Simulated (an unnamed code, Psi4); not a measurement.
# What PBE and CCSD(T) cost for CH5GeNO

CH5GeNO (SMILES C[O][Ge][NH2]) has 9 atoms, and is taken here as neutral and with spin multiplicity 1. A run at the CCSD(T)/def2-TZVPP level (211 basis functions) finished in 1.7 min in the unnamed code, on 4 threads of an Arm Neoverse V1.

Neighbour distances include: Ge–O 1.80 Å, Ge–N 1.81 Å, C–O 1.40 Å, N–H 1.01 Å. Single points, run with the unnamed code. Each run used 4 threads of an Arm Neoverse V1.

| Method | Basis | Energy (hartree) | Correlation energy (hartree) | HOMO–LUMO gap (eV) | Dipole (D) | Wall time | Notes |
| --- | --- | --- | --- | --- | --- | --- | --- |
| LDA | def2-TZVPP (211 functions) | −2243.67395 | – | 3.92 | – | 0.90 s |  |
| revPBE-D4 | def2-TZVPP (211 functions) | −2248.00456 | – | 3.99 | – | 1.4 s |  |
| B97M-V | def2-TZVPP (211 functions) | −2247.77391 | – | 4.40 | – | 7.0 s |  |
| r²SCAN-D4 | def2-TZVPP (211 functions) | −2248.09728 | – | 4.31 | 0.60 | 3.9 s | also forces |
| HSE06-D4 | def2-TZVPP (211 functions) | −2247.73764 | – | 5.13 | – | 2.4 s |  |
| PBE0-D4 | def2-TZVPP (211 functions) | −2247.74599 | – | 5.91 | – | 2.1 s |  |
| ωB97X-V | def2-TZVPP (211 functions) | −2247.95037 | – | 10.25 | – | 6.0 s |  |
| PBE-QIDH | def2-TZVPP (211 functions) | −2247.38705 | – | – | – | 4.1 s | 12 frozen orbitals |
| MP2 | def2-QZVPP (410 functions) | −2246.78491 | −1.17388 | – | – | 16 s | 12 frozen orbitals |
| RPA@PBE | def2-TZVPP (211 functions) | −2246.85638 | −1.35940 | – | – | 4.4 s | 12 frozen orbitals |
| CCSD(T) | def2-TZVPP (211 functions) | −2246.47781 | −0.91753 | – | – | 1.7 min | 12 frozen orbitals |

On like hardware and at like settings, PBE-QIDH/def2-TZVPP took about 2.8 times as long as revPBE-D4/def2-TZVPP, RPA@PBE/def2-TZVPP about 3.0 times and CCSD(T)/def2-TZVPP about 69 times. No ratio to revPBE-D4/def2-TZVPP is drawn for r²SCAN-D4/def2-TZVPP or MP2/def2-QZVPP, since the runs differ in settings.

Another geometry was used too. Neighbour distances include: Ge–O 1.79 Å, Ge–N 1.83 Å, C–O 1.40 Å, N–H 1.01 Å. Single points, run with Psi4 1.11. Settings: density fitting. Hardware for each run: 2 threads of an Intel Xeon 6975P-C (Granite Rapids).

| Method | Basis | Energy (hartree) | Correlation energy (hartree) | HOMO–LUMO gap (eV) | Dipole (D) | Notes |
| --- | --- | --- | --- | --- | --- | --- |
| PBE-D4 | def2-TZVPP (211 functions) | −2247.68988 | – | 4.36 | 2.26 |  |
| r²SCAN-D4 | def2-TZVPP (211 functions) | −2248.09601 | – | 4.70 | 2.34 |  |
| ωB97M-V | def2-TZVPP (211 functions) | −2248.01728 | – | 10.42 | 2.19 |  |
| MP2 | def2-QZVPP (410 functions) | −2246.78329 | −1.17415 | – | – | 12 frozen orbitals; density fitting for correlation |
| CCSD(T) | def2-TZVPP (211 functions) | −2246.47736 | −0.91885 | – | – | 12 frozen orbitals; density fitting for correlation |

No ratio to PBE-D4/def2-TZVPP is drawn for the higher levels, since the runs differ in settings.

The CCSD(T)/def2-TZVPP (unnamed code) run was launched with `dft run in.yaml --threads 4 --pin off --events-out ev --progress --plain --max-ram 10444MiB`.

Times are wall-clock times, each measured once on a shared host, where other jobs can slow it. The unnamed code was a development build of December 2026, and later builds may differ in speed. Unless noted, its times include a search for a lower state from other starts. The results hold for the settings shown, and need not be converged.
